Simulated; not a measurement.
# Lu2C at 2 levels of theory: results, times and hardware

The system is a slab of composition Lu2C. A run at the r²SCAN level (3 atoms, 15×15×1 k mesh) finished in 38 s, on 2 threads of an Arm Neoverse V1. Every run below took under five minutes.

Cell: 3 atoms, edges of 3.411, 3.411 and 30.000 Å, angles of 90°, 90° and 120°. Single points with forces, stress, bands on a path and populations, computed with an electronic-structure code. Settings: a 15×15×1 k mesh.

| Method | Basis | Gap (eV) | Largest force (eV/Å) | Wall time | Hardware | Notes |
| --- | --- | --- | --- | --- | --- | --- |
| PBE-D3(BJ)+SOC | fully relativistic PAW, 420 eV | none | 0.055 | 78 s | 4 threads, Intel Xeon Platinum 8259CL (Cascade Lake) | noncollinear spin; also fields on a grid |
| r²SCAN | PAW, 500 eV | none | 0.142 | 38 s | 2 threads, Arm Neoverse V1 | no spin polarisation |

No ratio is drawn from the two times, since the runs differ in hardware and settings.

The r²SCAN run was launched with `dft run input.yaml --threads 2 --pin off --max-ram 5632MiB --backend cpu --events-out ev --progress --plain --runs-dir out`.

Times are wall-clock times, each measured once on a host shared with other jobs, which makes it rough. The program was a development build of December 2026, and later builds may differ in speed. With spin, its times can include a search for a lower state. Results belong to these settings; their convergence is not shown here.
